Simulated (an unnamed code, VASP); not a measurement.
What HSE06 cost for AgI

The system is a crystal of composition AgI. A run at the HSE06 level (4 atoms, 6×6×4 k mesh) needed 1.7 min in the unnamed code, on one NVIDIA GB300 GPU and 8 threads of an Arm Neoverse V2.

Cell: 4 atoms, space group P6_3mc, edges of 4.560, 4.560 and 7.454 Å, angles of 90°, 90° and 120°, 33.56 Å³ per atom. Single points with forces, bands on a path and populations, computed with the unnamed code. Settings: a 6×6×4 k mesh; no spin polarisation. Each one ran with one NVIDIA GB300 GPU and 8 threads of an Arm Neoverse V2.

Method  Basis        Gap (eV)  Largest force (eV/Å)  Wall time  Notes
PBEsol  PAW, 420 eV  1.23      0.001                 3.3 s      also stress
r²SCAN  PAW, 500 eV  1.86      0.006                 4.8 s
HSE06   PAW, 420 eV  2.52      0.005                 1.7 min

No ratio to PBEsol is drawn for r²SCAN or HSE06, since the runs differ in settings. The gap is 1.29 eV wider with HSE06 than with PBEsol.

Starting cell: 4 atoms, space group P6_3mc, edges of 4.590, 4.590 and 7.520 Å, angles of 90°, 90° and 120°, 34.30 Å³ per atom. Relaxations of cell and atoms, computed with VASP 6.6.1. Settings: no spin polarisation.

Method  Basis                k mesh  Relaxed volume (Å³/atom)  Gap (eV)
PBE     PAW (Ag, I), 600 eV  9×9×4   36.33                     1.37
r²SCAN  PAW (Ag, I), 450 eV  8×8×4   35.48                     1.83

Starting cell: 4 atoms, space group P6_3mc, edges of 4.651, 4.651 and 7.600 Å, angles of 90°, 90° and 120°, 35.59 Å³ per atom. Relaxation of cell and atoms, computed with the unnamed code. Settings: plane waves to 420 eV with PAW; a 6×6×2 k mesh; no spin polarisation. HSE06 took 3.5 min on 2 threads of an Intel Xeon 6975P-C (Granite Rapids). Result: relaxed volume 36.29 Å³/atom, gap 2.53 eV.

The HSE06 (single point) run was launched with:
    dft run in.yaml --threads 8 --pin off --max-ram 118750MiB --runs-dir r --events-out ev --progress --plain --backend cuda --devices 0,

Each time is the wall time of a single run on a shared host, where other jobs can slow it. Other jobs may have used the GPU too. The unnamed code was a development build of December 2026, and later builds may differ in speed. Gaps are read on the k mesh, which can miss the band edges. The results hold for the settings shown, and need not be converged.
